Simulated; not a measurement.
The cost of calculations on AgSO2

AgSO2 has 4 atoms, and is taken here with a charge of +1 and with spin multiplicity 1. A run at the CCSD(T)/def2-TZVPPD level (187 basis functions) finished in 66 s, on 4 threads of an Arm Neoverse V1. Every run below took under five minutes.

Neighbour distances: Ag–O 2.24 Å, S–O 1.42 to 1.46 Å. Single points, computed with an electronic-structure code. Settings: core potential. Each run used 4 threads of an Arm Neoverse V1.

Method     Basis                        Energy (hartree)  Correlation energy (hartree)  HOMO–LUMO gap (eV)  Wall time  Notes
BLYP-D4    def2-TZVPPD (187 functions)  −695.40827        –                             –                   1.5 s
PBE-D4     def2-TZVPPD (187 functions)  −695.14002        –                             –                   1.3 s
B97M-V     def2-TZVPPD (187 functions)  −695.27828        –                             –                   6.0 s
r²SCAN-D4  def2-TZVPPD (187 functions)  −695.38980        –                             –                   2.6 s
HSE06-D4   def2-TZVPPD (187 functions)  −695.12586        –                             –                   1.6 s
PBE0-D4    def2-TZVPPD (187 functions)  −695.13989        –                             6.17                1.6 s
ωB97M-V    def2-TZVPPD (187 functions)  −695.32728        –                             –                   5.5 s
B2PLYP     def2-TZVPPD (187 functions)  −695.14562        –                             –                   3.5 s      7 frozen orbitals
MP2        def2-QZVPPD (299 functions)  −694.64818        −1.41259                      –                   7.0 s      7 frozen orbitals
CCSD(T)    def2-TZVPPD (187 functions)  −694.51690        −1.30186                      –                   66 s       7 frozen orbitals

On like hardware and at like settings, ωB97M-V/def2-TZVPPD took about 4.2 times as long as PBE-D4/def2-TZVPPD, B2PLYP/def2-TZVPPD about 2.7 times and CCSD(T)/def2-TZVPPD about 51 times. No ratio to PBE-D4/def2-TZVPPD is drawn for MP2/def2-QZVPPD, since the runs differ in settings.

The CCSD(T)/def2-TZVPPD run was launched with:
    dft run in.yaml --threads 4 --pin off --events-out ev --progress --plain --max-ram 9574MiB

Times are wall-clock times, each measured once on a host shared with other jobs, which makes it rough. The times of the program are those of a development build of December 2026. Unless noted, its times include a search for a lower state from other starts. Results belong to these settings; their convergence is not shown here.
